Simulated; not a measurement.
# The cost of calculations on ZnGa4O2

The system is a crystal of composition ZnGa4O2. A run at the r²SCAN level (7 atoms, 10×10×10 k mesh) took 4.1 min, on 1 thread of an Intel Xeon at 2.5 GHz (Skylake/Cascade Lake).

Cell: 7 atoms, space group I-42m, edges of 6.960 Å, angles of 143.5°, 143.5° and 52.5°, 16.92 Å³ per atom. Single points with forces and stress, computed with an electronic-structure code. Settings: a 10×10×10 k mesh; no spin polarisation. Each one ran with 1 thread of an Intel Xeon at 2.5 GHz (Skylake/Cascade Lake).
- PBE (plane waves to 420 eV with PAW; also bands on a path, DOS, Bader charges, populations and fields on a grid): 9.8 min; no gap, pressure 0.0 GPa, largest force 0.000 eV/Å
- r²SCAN (plane waves to 500 eV with PAW): 4.1 min; no gap, pressure −3.7 GPa, largest force 0.302 eV/Å

No cost ratio is given, since the runs differ in settings.

The r²SCAN run was launched with `dft run input.yaml --threads 1 --pin off --max-ram 2560MiB --backend cpu --events-out ev --progress --plain --runs-dir out`.

Times are wall-clock times, each measured once on a host shared with other jobs, which makes it rough. The times of the program are those of a development build of December 2026. The results hold for the settings shown, and need not be converged.
